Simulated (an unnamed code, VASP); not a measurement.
# What r²SCAN cost for La2Fe2Si2C

The system is a periodic cell of composition La2Fe2Si2C. A run at the r²SCAN level (21 atoms, 4×3×3 shifted k mesh) took 9.6 s in the unnamed code, on 8 threads of an Intel Xeon 6975P-C (Granite Rapids).

Cell: 21 atoms, space group C2/m, edges of 7.107, 8.115 and 8.115 Å, angles of 95.4°, 113.8° and 113.8°, 17.76 Å³ per atom. Single point with forces, stress and fields on a grid, computed with the unnamed code. Settings: plane waves to 500 eV with PAW; a 4×3×3 shifted k mesh; no spin polarisation. r²SCAN took 9.6 s on 8 threads of an Intel Xeon 6975P-C (Granite Rapids). Result: no gap, pressure 0.0 GPa, largest force 0.024 eV/Å.

Another cell: 21 atoms, space group C2/m, edges of 7.055, 8.066 and 8.066 Å, angles of 95.7°, 114.5° and 114.5°, 17.08 Å³ per atom. Single point with forces and stress, computed with VASP 6.6.1. Settings: plane waves to 520 eV with PAW (C, Fe, La, Si); a 4×3×3 shifted k mesh; no spin polarisation; PBEsol. Result: no gap, pressure 0.3 GPa, largest force 0.105 eV/Å.

The r²SCAN run was launched with `dft run input.yaml --threads 8 --pin off --max-ram 14336MiB --backend cpu --events-out ev --progress --plain --runs-dir out`.

Times are wall-clock times, each measured once on a host shared with other jobs, which makes it rough. The times of the unnamed code are those of a development build of December 2026. The results hold for the settings shown, and need not be converged.
